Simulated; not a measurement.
# The cost of calculations on NaCd35S35

The system is a supercell of composition NaCd35S35 with a charge of −1 per cell. A run at the HSE06 level (71 atoms, 1×1×1 shifted k mesh) finished in 27 s, on one NVIDIA H100 GPU and 4 threads of an AMD EPYC 7R13 (Zen 3), building on an earlier run. Every run below took under a minute.

Cell: 71 atoms, edges of 12.492, 12.492 and 13.535 Å, angles of 90°, 90° and 120°, 25.76 Å³ per atom. Single points with forces, run with an electronic-structure code. Settings: no spin polarisation. Each run used one NVIDIA H100 GPU and 4 threads of an AMD EPYC 7R13 (Zen 3).
- PBE (plane waves to 420 eV with PAW (an earlier set); 2×2×2 shifted mesh; started from an earlier run; also populations and analysis of states): 16 s; gap 1.86 eV, largest force 0.049 eV/Å
- r²SCAN (plane waves to 500 eV with PAW (an earlier set); 1×1×1 shifted mesh): 3.5 s; gap 2.55 eV, largest force 0.069 eV/Å
- HSE06 (plane waves to 420 eV with PAW (an earlier set); 1×1×1 shifted mesh; started from an earlier run; also populations and analysis of states): 27 s; gap 3.02 eV, largest force 0.145 eV/Å

No ratio to PBE is drawn for r²SCAN or HSE06, since the runs differ in settings.

Times are wall-clock times, each measured once on a shared host, where other jobs can slow it. Other jobs may have used the GPU too. The program was a development build of December 2026, and later builds may differ in speed. Gaps lie between the cell's highest filled and lowest empty level on the k mesh. Results belong to these settings; their convergence is not shown here.
